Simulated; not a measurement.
# C4H10Se at 3 levels of theory: results, times and hardware

C4H10Se (SMILES C[Se]C(C)C) has 15 atoms, and is taken here as neutral and with spin multiplicity 1. A run at the CCSD(T)/def2-SVP level (138 basis functions) finished in 17 s, on 4 threads of an Arm Neoverse V2.

Neighbour distances: C–Se 1.96 to 1.99 Å, C–C 1.53 Å, C–H 1.11 Å. Single points, run with an electronic-structure code. Each one ran with 4 threads of an Arm Neoverse V2.

| Method | Basis | Energy (hartree) | Correlation energy (hartree) | Wall time | Notes |
| --- | --- | --- | --- | --- | --- |
| MP2 | def2-TZVPP (312 functions) | −2558.18281 | −0.99222 | 5.1 s | 13 frozen orbitals |
| CCSD(T) | def2-SVP (138 functions) | −2557.63099 | −0.91040 | 17 s | 13 frozen orbitals |

No cost ratio is given, since the runs differ in settings.

Another geometry was used too. Neighbour distances: C–Se 1.95 to 2.00 Å, C–C 1.52 Å, C–H 1.09 to 1.10 Å. Single point, computed with an electronic-structure code. Settings: def2-SVP (138 functions); no search from other starts. r²SCAN-D4 took 1.2 s on 4 threads of an Arm Neoverse V2. Result: energy −2559.48099 hartree.

The CCSD(T)/def2-SVP run was launched with `dft run input.yaml --threads 4 --pin off --max-ram 7830MiB --events-out events.jsonl --progress --plain --runs-dir runs`.

Times are wall-clock times, each measured once on a host shared with other jobs, which makes it rough. The program was a development build of December 2026, and later builds may differ in speed. Unless noted, its times include a search for a lower state from other starts. The results hold for the settings shown, and need not be converged.
